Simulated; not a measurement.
# SrSe2 at 10 levels of theory: results, times and hardware

SrSe2 has 3 atoms, and is taken here with a charge of −1 and with spin multiplicity 2. A run at the CCSD(T)/def2-SVPD level (108 basis functions) needed 24 s, on 4 threads of an Arm Neoverse V2, building on an earlier run.

Neighbour distances: Sr–Se 2.74 Å. Single points, run with an electronic-structure code. Settings: unrestricted; no search from other starts. Each one ran with 4 threads of an Arm Neoverse V2.

| Method | Basis | Energy (hartree) | Correlation energy (hartree) | Wall time | Notes |
| --- | --- | --- | --- | --- | --- |
| PBE-D4 | def2-TZVPD (147 functions) | −4833.24610 | – | 3.0 s | core potential; started from an earlier run |
| revPBE-D4 | def2-TZVPD (147 functions) | −4833.59638 | – | 2.9 s | core potential; started from an earlier run |
| r²SCAN-D4 | def2-TZVPD (147 functions) | −4833.95645 | – | 7.5 s | core potential; started from an earlier run |
| HF | STO-3G (58 functions) | −7846.13691 | – | 2.4 s |  |
| HSE06-D4 | def2-TZVPD (147 functions) | −4833.39111 | – | 4.5 s | core potential; started from an earlier run |
| PBE0-D4 | def2-TZVPD (147 functions) | −4833.38494 | – | 5.5 s | core potential; started from an earlier run |
| ωB97X-V | def2-TZVPD (147 functions) | −4833.48188 | – | 19 s | core potential; started from an earlier run |
| MP2 | def2-TZVPD (147 functions) | −4830.85337 | −0.68255 | 5.5 s | 18 frozen orbitals; core potential; started from an earlier run |
| RPA@PBE | def2-TZVPD (147 functions) | −4831.17766 | −1.06073 | 4.0 s | 18 frozen orbitals; core potential; started from an earlier run |
| CCSD(T) | def2-SVPD (108 functions) | −4830.14980 | −0.57490 | 24 s | 18 frozen orbitals; core potential; started from an earlier run |

No ratio to PBE-D4/def2-TZVPD is drawn for the higher levels, because of different settings or a start from an earlier run. The highest filled level lies above zero in at least one run, where the extra charge is then held only by the finite basis.

The CCSD(T)/def2-SVPD run was launched with `dft run in.yaml --threads 4 --pin off --events-out ev --progress --plain --max-ram 3916MiB`.

Times are wall-clock times, each measured once on a shared host, where other jobs can slow it. The times of the program are those of a development build of December 2026. Results belong to these settings; their convergence is not shown here.
